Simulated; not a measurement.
C2H9OSbSi: results and run times by method

C2H9OSbSi (SMILES CC[O][SbH][SiH3]) has 14 atoms, and is taken here as neutral and with spin multiplicity 1. A run at the CCSD(T)/def2-TZVPP level (311 basis functions) needed 11 s, on one NVIDIA H100 GPU and 2 threads of an AMD EPYC 7R13 (Zen 3).

Neighbour distances include: Si–Sb 2.59 Å, Sb–O 1.98 Å, C–O 1.41 Å, C–C 1.51 Å. Single points, run with an electronic-structure code. Settings: core potential. Each run used one NVIDIA H100 GPU and 2 threads of an AMD EPYC 7R13 (Zen 3).

Method     Basis                       Energy (hartree)  Correlation energy (hartree)  HOMO–LUMO gap (eV)  Dipole (D)  Wall time  Notes
PBE-D4     def2-TZVPP (311 functions)  −686.31900        –                             3.67                1.26        2.6 s      also forces
r²SCAN-D4  def2-TZVPP (311 functions)  −686.64297        –                             4.12                1.26        2.8 s      also forces
PBE0-D4    def2-TZVPP (311 functions)  −686.37241        –                             5.60                –           2.3 s
ωB97M-V    def2-TZVPP (311 functions)  −686.51724        –                             9.39                1.34        3.5 s      also forces
ωB97X-V    def2-TZVPP (311 functions)  −686.54990        –                             9.72                –           4.0 s
B2PLYP     def2-TZVPP (311 functions)  −686.20009        –                             –                   –           3.4 s      12 frozen orbitals
MP2        def2-QZVPP (593 functions)  −685.47670        −1.36433                      –                   –           6.5 s      12 frozen orbitals
CCSD(T)    def2-TZVPP (311 functions)  −685.25015        −1.15707                      –                   –           11 s       12 frozen orbitals

No ratio to PBE-D4/def2-TZVPP is drawn for the higher levels, because of different settings or a GPU on a shared host.

Neighbour distances include: Si–Sb 2.59 Å, Sb–O 1.98 Å, C–O 1.41 Å, C–C 1.51 Å. Single points, computed with an electronic-structure code. Settings: def2-TZVPP (311 functions); core potential. Each run used 4 threads of an AMD EPYC 7R43 (Zen 3).

Method     Energy (hartree)  Correlation energy (hartree)  HOMO–LUMO gap (eV)  Wall time  Notes
revPBE-D4  −686.63065        –                             3.61                6.0 s
RPA@PBE    −685.74769        −1.72636                      –                   16 s       12 frozen orbitals

On like hardware and at like settings, RPA@PBE took about 2.6 times as long as revPBE-D4.

The CCSD(T)/def2-TZVPP run was launched with:
    dft run in.yaml --threads 2 --pin off --events-out ev --progress --plain --max-ram 22528MiB --backend cuda --devices 0, --max-vram 18GiB

Each time is the wall time of a single run on a host shared with other jobs, which makes it rough. Other jobs may have used the GPU too. The program was a development build of December 2026, and later builds may differ in speed. Unless noted, its times include a search for a lower state from other starts. The results hold for the settings shown, and need not be converged.
